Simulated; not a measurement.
# Timings for Sn5Se5: PBE and r²SCAN

Sn5Se5 has 10 atoms, and is taken here as neutral and with spin multiplicity 3, which need not be its ground state. A run at the r²SCAN-D4/def2-SVP level (290 basis functions) needed 2.0 min, on 4 threads of an Arm Neoverse N1, building on an earlier run. Every run below took under five minutes.

Neighbour distances: Sn–Se 2.54 to 2.79 Å. Single points, run with an electronic-structure code. Settings: def2-SVP (290 functions); unrestricted; no search from other starts; core potential. Each run used 4 threads of an Arm Neoverse N1.
- PBE-D4: 56 s; energy −13076.49843 hartree
- r²SCAN-D4 (started from an earlier run): 2.0 min; energy −13078.63399 hartree

No ratio is drawn from the two times, since the runs differ in settings.

The r²SCAN-D4 run was launched with `dft run in.yaml --threads 4 --pin off --events-out ev --progress --plain --max-ram 6963MiB`.

Times are wall-clock times, each measured once on a shared host, where other jobs can slow it. The times of the program are those of a development build of December 2026. Results belong to these settings; their convergence is not shown here.
